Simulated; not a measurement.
# B2H2O at 2 levels of theory: results, times and hardware

B2H2O has 5 atoms, and is taken here as neutral and with spin multiplicity 1. A geometry optimisation at the CAM-B3LYP/def2-SVP level (52 basis functions) took 8.9 s, on 1 thread of an Intel Xeon Platinum 8488C (Sapphire Rapids).

Neighbour distances at the start: B–O 1.19 Å, B–B 1.64 Å, B–H 1.17 Å. Geometry optimisation, run with an electronic-structure code. Settings: def2-SVP (52 functions). CAM-B3LYP took 8.9 s on 1 thread of an Intel Xeon Platinum 8488C (Sapphire Rapids). Result: energy −125.97638 hartree, dipole 2.82 D.

Neighbour distances at the start: B–O 1.20 Å, B–B 1.67 Å, B–H 1.15 to 1.19 Å. Geometry optimisation, run with an electronic-structure code. Settings: def2-SVP (52 functions). PBE-D4 took 8.0 s on 2 threads of an Arm Neoverse V2. Result: energy −125.87128 hartree, dipole 2.50 D.

The CAM-B3LYP run was launched with `dft run input.yaml --threads 1 --pin off --max-ram 2048MiB --backend cpu --events-out ev --progress --plain --runs-dir out`.

Each time is the wall time of a single run on a shared host, where other jobs can slow it. The times of the program are those of a development build of December 2026. Unless noted, its times include a search for a lower state from other starts. The results hold for the settings shown, and need not be converged.
